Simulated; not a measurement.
# How long does PBE0 take for C4H10F4O2Ti?

C4H10F4O2Ti has 21 atoms, and is taken here with a charge of +1 and with spin multiplicity 2. A run at the PBE0-D4/def2-TZVP level (415 basis functions) finished in 30 s, on 6 threads of an Intel Xeon at 2.7 GHz, building on an earlier run. Every run below took under a minute.

Neighbour distances include: Ti–F 1.71 to 1.76 Å, Ti–O 2.71 Å, C–O 1.33 to 1.42 Å, C–C 1.67 Å. Single points, run with an electronic-structure code. Settings: def2-TZVP (415 functions); unrestricted; no search from other starts; started from an earlier run. Hardware for each run: 6 threads of an Intel Xeon at 2.7 GHz.
- PBE-D4: 12 s; energy −1557.05278 hartree
- PBE0-D4: 30 s; energy −1557.05065 hartree

No cost ratio is given, because of a start from an earlier run.

The PBE0-D4 run was launched with `dft run in.yaml --threads 6 --pin off --events-out ev --progress --plain --max-ram 7833MiB`.

Times are wall-clock times, each measured once on a host shared with other jobs, which makes it rough. The times of the program are those of a development build of December 2026. The results hold for the settings shown, and need not be converged.
